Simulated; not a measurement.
# The cost of calculations on GeSi2N2H8

GeSi2N2H8 (SMILES N1[SiH2][NH2+][GeH-][SiH2]1) has 13 atoms, and is taken here as neutral and with spin multiplicity 1. A run at the CCSD(T)/def2-SVP level (136 basis functions) finished in 34 s, on 2 threads of an Arm Neoverse V1. Every run below took under a minute.

Neighbour distances include: Ge–Si 2.48 Å, Ge–N 2.21 Å, Si–N 1.71 to 1.81 Å, Ge–H 1.60 Å. Single points, computed with an electronic-structure code. Each one ran with 2 threads of an Arm Neoverse V1.
- MP2 (def2-TZVPP, 306 functions; 21 frozen orbitals): 15 s; energy −2767.84910 hartree, correlation energy −0.92031 hartree
- CCSD(T) (def2-SVP, 136 functions; 21 frozen orbitals): 34 s; energy −2767.15828 hartree, correlation energy −0.83815 hartree

No ratio is drawn from the two times, since the runs differ in settings.

Another geometry was used too. Neighbour distances include: Ge–Si 2.40 Å, Ge–N 2.24 Å, Si–N 1.69 to 1.79 Å, Ge–H 1.63 Å. Single point, computed with an electronic-structure code. Settings: def2-SVP (136 functions); no search from other starts. r²SCAN-D4 took 4.2 s on 2 threads of an Arm Neoverse V1. Result: energy −2769.71398 hartree, HOMO–LUMO gap 3.66 eV.

The CCSD(T)/def2-SVP run was launched with `dft run input.yaml --threads 2 --pin off --max-ram 6090MiB --events-out events.jsonl --progress --plain --runs-dir runs`.

Each time is the wall time of a single run on a shared host, where other jobs can slow it. The times of the program are those of a development build of December 2026. Unless noted, its times include a search for a lower state from other starts. Results belong to these settings; their convergence is not shown here.
